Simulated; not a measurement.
# Timings for Zr33O64: PBEsol and HSE06

The system is a supercell of composition Zr33O64. A run at the HSE06 level (97 atoms, 1×1×1 shifted k mesh) took 57 s, on one NVIDIA GB300 GPU and 8 threads of an Arm Neoverse V2. Every run below took under a minute.

Cell: 97 atoms, edges of 10.256, 10.423 and 10.590 Å, angles of 90°, 99.6° and 90°, 11.51 Å³ per atom. Single point with forces, populations and analysis of states, computed with an electronic-structure code. Settings: plane waves to 420 eV with PAW; a 1×1×1 shifted k mesh; no spin polarisation; symmetry off. HSE06 took 57 s on one NVIDIA GB300 GPU and 8 threads of an Arm Neoverse V2. Result: gap 1.40 eV, largest force 0.528 eV/Å.

The forces show that the atoms are well away from equilibrium.

Starting cell: 97 atoms, edges of 10.256, 10.423 and 10.590 Å, angles of 90°, 99.6° and 90°, 11.51 Å³ per atom. Its atoms' positions may differ from those above. Relaxation of the atoms, run with an electronic-structure code. Further output: populations. Settings: plane waves to 420 eV with PAW; a 1×1×1 shifted k mesh; no spin polarisation; symmetry off. PBEsol took 13 s on one NVIDIA GB300 GPU and 8 threads of an Arm Neoverse V2. Result: gap 0.86 eV.

The HSE06 run was launched with `dft run in.yaml --threads 8 --pin off --max-ram 118750MiB --runs-dir r --events-out ev --progress --plain --backend cuda --devices 0,`.

Each time is the wall time of a single run on a shared host, where other jobs can slow it. Other jobs may have used the GPU too. The program was a development build of December 2026, and later builds may differ in speed. Gaps lie between the cell's highest filled and lowest empty level on the k mesh. Results belong to these settings; their convergence is not shown here.
